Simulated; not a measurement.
# How long does CCSD(T) take for C5H8O?

C5H8O (SMILES C=CCOC=C) has 14 atoms, and is taken here as neutral and with spin multiplicity 1. A run at the CCSD(T)/def2-TZVPP level (298 basis functions) needed 6.7 min, on 4 threads of an Intel Xeon Platinum 8581C (Emerald Rapids). Every run below took under ten minutes.

Neighbour distances: C–O 1.34 to 1.42 Å, C–C 1.32 to 1.49 Å, C–H 1.08 to 1.10 Å. Single points, computed with an electronic-structure code. Each one ran with 4 threads of an Intel Xeon Platinum 8581C (Emerald Rapids).

| Method | Basis | Energy (hartree) | Correlation energy (hartree) | HOMO–LUMO gap (eV) | Dipole (D) | Wall time | Notes |
| --- | --- | --- | --- | --- | --- | --- | --- |
| LDA | def2-TZVPP (298 functions) | −268.24221 | – | 4.40 | – | 1.2 s |  |
| BLYP-D4 | def2-TZVPP (298 functions) | −270.52906 | – | 4.45 | – | 1.8 s |  |
| B97M-V | def2-TZVPP (298 functions) | −270.59715 | – | 5.02 | – | 6.0 s |  |
| r²SCAN-D4 | def2-TZVPP (298 functions) | −270.45629 | – | 4.91 | 0.86 | 3.4 s | also forces |
| HSE06-D4 | def2-TZVPP (298 functions) | −270.28219 | – | 5.94 | – | 2.8 s |  |
| LC-ωPBE | def2-TZVPP (298 functions) | −270.43165 | – | 11.80 | – | 2.2 s |  |
| PBE0-D4 | def2-TZVPP (298 functions) | −270.29793 | – | 6.73 | – | 2.3 s |  |
| PBE-QIDH | def2-TZVPP (298 functions) | −270.24672 | – | – | – | 5.5 s | 6 frozen orbitals |
| MP2 | def2-QZVPP (582 functions) | −270.04122 | −1.12177 | – | – | 26 s | 6 frozen orbitals |
| RPA@PBE | def2-TZVPP (298 functions) | −270.55834 | −1.71345 | – | – | 5.5 s | 6 frozen orbitals |
| CCSD(T) | def2-TZVPP (298 functions) | −270.05126 | −1.14416 | – | – | 6.7 min | 6 frozen orbitals |

On like hardware and at like settings, PBE-QIDH/def2-TZVPP took about 4.6 times as long as LDA/def2-TZVPP, RPA@PBE/def2-TZVPP about 4.6 times and CCSD(T)/def2-TZVPP about 340 times. No ratio to LDA/def2-TZVPP is drawn for r²SCAN-D4/def2-TZVPP or MP2/def2-QZVPP, since the runs differ in settings.

The CCSD(T)/def2-TZVPP run was launched with `dft run in.yaml --threads 4 --pin off --events-out ev --progress --plain --max-ram 10444MiB`.

Each time is the wall time of a single run on a host shared with other jobs, which makes it rough. The program was a development build of December 2026, and later builds may differ in speed. Unless noted, its times include a search for a lower state from other starts. Results belong to these settings; their convergence is not shown here.
